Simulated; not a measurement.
# Ge2Cl at 11 levels of theory: results, times and hardware

Ge2Cl has 3 atoms, and is taken here with a charge of +1 and with spin multiplicity 3, which need not be its ground state. A run at the CCSDT(Q)/cc-pVTZ level (120 basis functions) took 77 s, on one NVIDIA H100 GPU and 2 threads of an AMD EPYC 7R13 (Zen 3).

Neighbour distances: Ge–Ge 2.43 Å, Ge–Cl 2.40 Å. Single points, run with an electronic-structure code. Settings: unrestricted.

| Method | Basis | Energy (hartree) | Correlation energy (hartree) | Wall time | Hardware | Notes |
| --- | --- | --- | --- | --- | --- | --- |
| PBE | cc-pVTZ (120 functions) | −4613.22470 | – | 3.3 s | 1 × NVIDIA H100 + 2 threads, AMD EPYC 7R13 (Zen 3) |  |
| r²SCAN | cc-pVTZ (120 functions) | −4613.97720 | – | 4.0 s | 1 × NVIDIA H100 + 2 threads, AMD EPYC 7R13 (Zen 3) |  |
| HF | cc-pVTZ (120 functions) | −4610.08611 | – | 7.5 s | 1 thread, AMD EPYC 7R13 (Zen 3) |  |
| B3LYP | cc-pVTZ (120 functions) | −4614.13630 | – | 3.7 s | 1 × NVIDIA H100 + 2 threads, AMD EPYC 7R13 (Zen 3) |  |
| PBE0 | cc-pVTZ (120 functions) | −4613.35597 | – | 4.2 s | 1 × NVIDIA H100 + 2 threads, AMD EPYC 7R13 (Zen 3) |  |
| ωB97M-V | cc-pVTZ (120 functions) | −4613.78196 | – | 8.5 s | 1 × NVIDIA H100 + 2 threads, AMD EPYC 7R13 (Zen 3) |  |
| B2PLYP | cc-pVTZ (120 functions) | −4613.07813 | – | 5.5 s | 1 × NVIDIA H100 + 2 threads, AMD EPYC 7R13 (Zen 3) | 33 frozen orbitals |
| MP2 | cc-pVDZ (72 functions) | −4610.17291 | −0.25156 | 7.0 s | 1 thread, Arm Neoverse V2 | 33 frozen orbitals; also forces |
| RPA@PBE | cc-pVTZ (120 functions) | −4610.62373 | −0.59260 | 7.0 s | 1 × NVIDIA H100 + 2 threads, AMD EPYC 7R13 (Zen 3) | 33 frozen orbitals |
| CCSD(T) | cc-pVTZ (120 functions) | −4610.46958 | −0.38347 | 10 s | 1 × NVIDIA H100 + 2 threads, AMD EPYC 7R13 (Zen 3) | 33 frozen orbitals |
| CCSDT(Q) | cc-pVTZ (120 functions) | −4610.47278 | −0.38667 | 77 s | 1 × NVIDIA H100 + 2 threads, AMD EPYC 7R13 (Zen 3) | 33 frozen orbitals |

No ratio to PBE/cc-pVTZ is drawn for the higher levels, because of different hardware or settings or searches for a lower state. CCSDT(Q)/cc-pVTZ lies 3.20 millihartree below CCSD(T)/cc-pVTZ.

The CCSDT(Q)/cc-pVTZ run was launched with `dft run in.yaml --threads 2 --pin off --events-out ev --progress --plain --max-ram 24576MiB --backend cuda --devices 0, --max-vram 18GiB`.

Each time is the wall time of a single run on a host shared with other jobs, which makes it rough. Other jobs may have used the GPU too. The program was a development build of December 2026, and later builds may differ in speed. Unless noted, its times include a search for a lower state from other starts. The results hold for the settings shown, and need not be converged.
